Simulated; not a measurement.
# How long does CCSD(T) take for C5H3ClF3N?

C5H3ClF3N (SMILES FC(F)(F)c1[nH]ccc1Cl) has 13 atoms, and is taken here as neutral and with spin multiplicity 1. A run at the CCSD(T)/def2-SVP level (159 basis functions) needed 3.9 min, on 2 threads of an Intel Xeon at 2.5 GHz (Skylake/Cascade Lake). Every run below took under five minutes.

Neighbour distances include: C–Cl 1.71 Å, C–F 1.33 to 1.35 Å, C–N 1.36 to 1.37 Å, C–C 1.38 to 1.49 Å. Single points, run with an electronic-structure code. Each one ran with 2 threads of an Intel Xeon at 2.5 GHz (Skylake/Cascade Lake).

| Method | Basis | Energy (hartree) | Correlation energy (hartree) | Wall time | Notes |
| --- | --- | --- | --- | --- | --- |
| MP2 | def2-TZVPP (363 functions) | −1005.49613 | −1.91719 | 67 s | 14 frozen orbitals |
| CCSD(T) | def2-SVP (159 functions) | −1004.35455 | −1.58069 | 3.9 min | 14 frozen orbitals |

No ratio is drawn from the two times, since the runs differ in settings.

Another geometry was used too. Neighbour distances include: C–Cl 1.71 Å, C–F 1.34 to 1.35 Å, C–N 1.35 to 1.37 Å, C–C 1.37 to 1.49 Å. Single point, computed with an electronic-structure code. Settings: def2-SVP (159 functions); no search from other starts. r²SCAN-D4 took 8.4 s on 2 threads of an Intel Xeon at 2.5 GHz (Skylake/Cascade Lake). Result: energy −1005.97853 hartree, HOMO–LUMO gap 5.17 eV.

The CCSD(T)/def2-SVP run was launched with `dft run input.yaml --threads 2 --pin off --max-ram 5220MiB --events-out events.jsonl --progress --plain --runs-dir runs`.

Each time is the wall time of a single run on a shared host, where other jobs can slow it. The program was a development build of December 2026, and later builds may differ in speed. Unless noted, its times include a search for a lower state from other starts. Results belong to these settings; their convergence is not shown here.
